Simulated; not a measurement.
# Ga2PH at 12 levels of theory: results, times and hardware

Ga2PH has 4 atoms, and is taken here with a charge of +1 and with spin multiplicity 4, which need not be its ground state. A run at the CCSDT(Q)/cc-pVDZ level (77 basis functions) needed 87 s, on 1 thread of an Intel Xeon 6975P-C (Granite Rapids). Every run below took under five minutes.

Neighbour distances: Ga–Ga 2.73 Å, Ga–P 2.33 Å, P–H 1.43 Å. Single points, computed with an electronic-structure code. Settings: cc-pVDZ (77 functions); unrestricted. Each run used 1 thread of an Intel Xeon 6975P-C (Granite Rapids).

| Method | Energy (hartree) | Correlation energy (hartree) | Wall time | Notes |
| --- | --- | --- | --- | --- |
| PBE | −4190.52262 | – | 8.5 s |  |
| r²SCAN | −4191.20331 | – | 16 s | also forces |
| HF | −4187.45893 | – | 9.0 s |  |
| B3LYP | −4191.37527 | – | 5.5 s |  |
| CAM-B3LYP | −4191.48699 | – | 7.5 s |  |
| PBE0 | −4190.62605 | – | 14 s | also forces |
| B2PLYP | −4190.29153 | – | 8.5 s | 33 frozen orbitals |
| MP2 | −4187.62874 | −0.16981 | 20 s | 33 frozen orbitals; also forces |
| RPA@PBE | −4187.76047 | −0.34991 | 14 s | 33 frozen orbitals |
| CCSD | −4187.66664 | −0.20771 | 34 s | 33 frozen orbitals |
| CCSD(T) | −4187.67598 | −0.21705 | 37 s | 33 frozen orbitals; also forces |
| CCSDT(Q) | −4187.67846 | −0.21952 | 87 s | 33 frozen orbitals |

No ratio to PBE is drawn for the higher levels, because of different settings or searches for a lower state. CCSDT(Q) lies 2.48 millihartree below CCSD(T).

The CCSDT(Q) run was launched with `dft run in.yaml --threads 1 --pin off --events-out ev --progress --plain --max-ram 2393MiB`.

Times are wall-clock times, each measured once on a host shared with other jobs, which makes it rough. The times of the program are those of a development build of December 2026. Unless noted, its times include a search for a lower state from other starts. The results hold for the settings shown, and need not be converged.
